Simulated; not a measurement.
Timings for Li3Ag2: PBE and r²SCAN

The system is a crystal of composition Li3Ag2. A relaxation of cell and atoms at the r²SCAN level (10 atoms, 12×12×4 k mesh) needed 6.2 min, on 4 threads of an Intel Xeon Platinum 8259CL (Cascade Lake). Every run below took under ten minutes.

Starting cell: 10 atoms, space group P4/mmm, edges of 3.247, 3.247 and 15.284 Å, angles of 90°, 16.12 Å³ per atom. Relaxations of cell and atoms, run with an electronic-structure code. Settings: a 12×12×4 k mesh; no spin polarisation.

Method  Basis        Relaxed volume (Å³/atom)  Gap (eV)  Wall time  Hardware                                              Notes
PBE     PAW, 420 eV  16.69                     none      9.1 min    1 thread, Intel Xeon Platinum 8259CL (Cascade Lake)   also fields on a grid
r²SCAN  PAW, 500 eV  16.49                     none      6.2 min    4 threads, Intel Xeon Platinum 8259CL (Cascade Lake)

No cost ratio is given, since the runs differ in hardware and settings.

The r²SCAN run was launched with:
    dft run input.yaml --threads 4 --pin off --max-ram 10240MiB --backend cpu --events-out ev --progress --plain --runs-dir out

Times are wall-clock times, each measured once on a shared host, where other jobs can slow it. The times of the program are those of a development build of December 2026. Results belong to these settings; their convergence is not shown here.
